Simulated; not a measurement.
# CH5Si at 2 levels of theory: results, times and hardware

CH5Si has 7 atoms, and is taken here as neutral and with spin multiplicity 2. A run at the r²SCAN-D4/def2-SVP level (57 basis functions) needed 0.83 s, on 2 threads of an Intel Xeon 6975P-C (Granite Rapids). Every run below took under ten seconds.

Neighbour distances: Si–C 1.77 Å, Si–H 1.47 Å, C–H 1.08 Å. No bond of normal length joins CH3Si, H and H, which come within 0.82 Å. Single points, run with an electronic-structure code. Settings: unrestricted. Hardware for each run: 2 threads of an Intel Xeon 6975P-C (Granite Rapids).

| Method | Basis | Energy (hartree) | Wall time | Notes |
| --- | --- | --- | --- | --- |
| r²SCAN-D4 | def2-SVP (57 functions) | −330.27300 | 0.83 s | no search from other starts |
| HF | STO-3G (19 functions) | −325.72282 | 0.08 s |  |

No cost ratio is given, since the runs differ in settings. ⟨S²⟩ of the unrestricted determinant reaches 1.17, against 0.75 for a pure spin state.

The r²SCAN-D4/def2-SVP run was launched with `dft run input.yaml --threads 2 --pin off --max-ram 4350MiB --events-out events.jsonl --progress --plain --runs-dir runs`.

Each time is the wall time of a single run on a host shared with other jobs, which makes it rough. The program was a development build of December 2026, and later builds may differ in speed. Unless noted, its times include a search for a lower state from other starts. Results belong to these settings; their convergence is not shown here.
